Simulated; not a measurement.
# Timings for CH7AlSSi: r²SCAN and PBE0

CH7AlSSi (SMILES [CH3][AlH][S][SiH3]) has 11 atoms, and is taken here as neutral and with spin multiplicity 3, which need not be its ground state. A run at the PBE0/def2-TZVPD level (232 basis functions) finished in 66 s, on 2 threads of an Arm Neoverse V1.

Neighbour distances include: Si–S 2.18 Å, Al–S 2.21 Å, Al–C 1.96 Å, Si–H 1.50 Å. Single point, computed with an electronic-structure code. Settings: def2-TZVPD (232 functions); unrestricted. PBE0 took 66 s on 2 threads of an Arm Neoverse V1. Result: energy −971.93081 hartree.

Another geometry was used too. Neighbour distances include: Si–S 2.16 Å, Al–S 2.20 Å, Al–C 1.98 Å, Si–H 1.46 Å. Single point, run with an electronic-structure code. Settings: def2-SVP (103 functions); unrestricted; no search from other starts. r²SCAN-D4 took 5.1 s on 2 threads of an Arm Neoverse V1. Result: energy −971.88853 hartree.

The PBE0/def2-TZVPD run was launched with `dft run input.yaml --threads 2 --pin off --max-ram 4350MiB --events-out events.jsonl --progress --plain --runs-dir runs`.

Times are wall-clock times, each measured once on a host shared with other jobs, which makes it rough. The program was a development build of December 2026, and later builds may differ in speed. Unless noted, its times include a search for a lower state from other starts. The results hold for the settings shown, and need not be converged.
